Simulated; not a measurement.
# In2Sn: results and run times by method

In2Sn has 3 atoms, and is taken here as neutral and with spin multiplicity 3, which need not be its ground state. A run at the RPA@PBE/def2-TZVP level (150 basis functions) finished in 5.5 s, on 4 threads of an Arm Neoverse V2, building on an earlier run. Every run below took under a minute.

Neighbour distances: In–Sn 2.93 to 2.94 Å. Single points, run with an electronic-structure code. Settings: unrestricted; no search from other starts. Each one ran with 4 threads of an Arm Neoverse V2.

| Method | Basis | Energy (hartree) | Correlation energy (hartree) | Wall time | Notes |
| --- | --- | --- | --- | --- | --- |
| PBE-D4 | def2-TZVP (150 functions) | −594.62821 | – | 2.2 s | core potential; started from an earlier run |
| B97M-V | def2-TZVP (150 functions) | −594.60089 | – | 10 s | core potential; started from an earlier run |
| r²SCAN-D4 | def2-TZVP (150 functions) | −594.83155 | – | 6.0 s | core potential; started from an earlier run |
| HF | STO-3G (81 functions) | −17328.96014 | – | 2.8 s |  |
| B3LYP-D4 | def2-TZVP (150 functions) | −594.83349 | – | 3.6 s | core potential; started from an earlier run |
| HSE06-D4 | def2-TZVP (150 functions) | −594.62052 | – | 4.3 s | core potential; started from an earlier run |
| PBE0-D4 | def2-TZVP (150 functions) | −594.62276 | – | 4.2 s | core potential; started from an earlier run |
| B2PLYP | def2-TZVP (150 functions) | −593.97743 | – | 5.5 s | 12 frozen orbitals; core potential; started from an earlier run |
| MP2 | def2-TZVP (150 functions) | −592.64920 | −0.81756 | 3.8 s | 12 frozen orbitals; core potential; started from an earlier run |
| RPA@PBE | def2-TZVP (150 functions) | −592.90897 | −1.13182 | 5.5 s | 12 frozen orbitals; core potential; started from an earlier run |

No ratio to PBE-D4/def2-TZVP is drawn for the higher levels, because of a start from an earlier run. ⟨S²⟩ of the unrestricted determinant reaches 2.17, against 2.00 for a pure spin state.

The RPA@PBE/def2-TZVP run was launched with `dft run in.yaml --threads 4 --pin off --events-out ev --progress --plain --max-ram 3916MiB`.

Times are wall-clock times, each measured once on a shared host, where other jobs can slow it. The times of the program are those of a development build of December 2026. The results hold for the settings shown, and need not be converged.
